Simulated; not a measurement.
# The cost of calculations on ZrPd2Cd

The system is a crystal of composition ZrPd2Cd. A relaxation of cell and atoms at the r²SCAN level (4 atoms, 12×12×12 k mesh) finished in 65 s, on 1 thread of an Intel Xeon 6975P-C (Granite Rapids). Every run below took under five minutes.

Starting cell: 4 atoms, space group Fm-3m, edges of 4.680 Å, angles of 60°, 18.12 Å³ per atom. Relaxations of cell and atoms, run with an electronic-structure code. Settings: a 12×12×12 k mesh; no spin polarisation.

| Method | Basis | Relaxed volume (Å³/atom) | Gap (eV) | Wall time | Hardware |
| --- | --- | --- | --- | --- | --- |
| PBE | PAW, 420 eV | 17.99 | none | 51 s | 1 thread, Arm Neoverse V1 |
| r²SCAN | PAW, 500 eV | 17.59 | none | 65 s | 1 thread, Intel Xeon 6975P-C (Granite Rapids) |

No cost ratio is given, since the runs differ in hardware and settings.

The r²SCAN run was launched with `dft run input.yaml --threads 1 --pin off --max-ram 2560MiB --backend cpu --events-out ev --progress --plain --runs-dir out`.

Times are wall-clock times, each measured once on a host shared with other jobs, which makes it rough. The program was a development build of December 2026, and later builds may differ in speed. The results hold for the settings shown, and need not be converged.
